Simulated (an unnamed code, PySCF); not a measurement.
# The cost of calculations on C4H10OSi

C4H10OSi (SMILES C[SiH]1CCCO1) has 16 atoms, and is taken here as neutral and with spin multiplicity 1. A run at the CCSD(T)/def2-SVP level (138 basis functions) needed 32 s in the unnamed code, on 4 threads of an Arm Neoverse N1.

Neighbour distances include: Si–O 1.71 Å, Si–C 1.88 to 1.90 Å, C–O 1.43 Å, C–C 1.54 to 1.55 Å. Single points, run with the unnamed code. Each run used 4 threads of an Arm Neoverse N1.

| Method | Basis | Energy (hartree) | Correlation energy (hartree) | Wall time | Notes |
| --- | --- | --- | --- | --- | --- |
| MP2 | def2-TZVPP (337 functions) | −522.29086 | −1.04838 | 12 s | 10 frozen orbitals |
| CCSD(T) | def2-SVP (138 functions) | −521.81286 | −0.94107 | 32 s | 10 frozen orbitals |

No ratio is drawn from the two times, since the runs differ in settings.

Another geometry was used too. Neighbour distances include: Si–O 1.64 Å, Si–C 1.89 to 1.91 Å, C–O 1.41 Å, C–C 1.53 Å. NMR calculation with field gradients, run with PySCF 2.14.0 (with in-house routines). Settings: pcSseg-1 (159 functions); density fitting; PBE0. Result: mean C shielding 158.8 ppm, mean H shielding 29.83 ppm, HOMO–LUMO gap 8.88 eV.

Neighbour distances include: Si–O 1.64 Å, Si–C 1.89 to 1.91 Å, C–O 1.41 Å, C–C 1.53 Å. Single point, computed with the unnamed code. Settings: def2-SVP (138 functions); no search from other starts. r²SCAN-D4 took 3.0 s on 4 threads of an Arm Neoverse N1. Result: energy −522.77812 hartree.

The CCSD(T)/def2-SVP run was launched with `dft run input.yaml --threads 4 --pin off --max-ram 7830MiB --events-out events.jsonl --progress --plain --runs-dir runs`.

Each time is the wall time of a single run on a shared host, where other jobs can slow it. The times of the unnamed code are those of a development build of December 2026. Unless noted, its times include a search for a lower state from other starts. Results belong to these settings; their convergence is not shown here.
